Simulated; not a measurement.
# The cost of calculations on Si2H6SF

Si2H6SF (SMILES F[SiH2][SiH2][SH2+]) has 10 atoms, and is taken here with a charge of +1 and with spin multiplicity 1. A run at the CCSD(T)/def2-SVP level (98 basis functions) needed 8.7 s, on 1 thread of an Intel Xeon Platinum 8488C (Sapphire Rapids).

Neighbour distances include: Si–S 2.35 Å, Si–Si 2.39 Å, Si–F 1.62 Å, S–H 1.35 Å. Single points, computed with an electronic-structure code. Hardware for each run: 1 thread of an Intel Xeon Platinum 8488C (Sapphire Rapids).
- MP2 (def2-TZVPP, 241 functions; 16 frozen orbitals): 12 s; energy −1078.88929 hartree, correlation energy −0.66835 hartree
- CCSD(T) (def2-SVP, 98 functions; 16 frozen orbitals): 8.7 s; energy −1078.32320 hartree, correlation energy −0.58546 hartree

No ratio is drawn from the two times, since the runs differ in settings.

Another geometry was used too. Neighbour distances include: Si–S 2.47 Å, Si–Si 2.36 Å, Si–F 1.60 Å, S–H 1.33 Å. Single point, run with an electronic-structure code. Settings: def2-SVP (98 functions); no search from other starts. r²SCAN-D4 took 2.2 s on 1 thread of an Intel Xeon Platinum 8488C (Sapphire Rapids). Result: energy −1079.87615 hartree.

The CCSD(T)/def2-SVP run was launched with `dft run input.yaml --threads 1 --pin off --max-ram 2610MiB --events-out events.jsonl --progress --plain --runs-dir runs`.

Times are wall-clock times, each measured once on a host shared with other jobs, which makes it rough. The times of the program are those of a development build of December 2026. Unless noted, its times include a search for a lower state from other starts. Results belong to these settings; their convergence is not shown here.
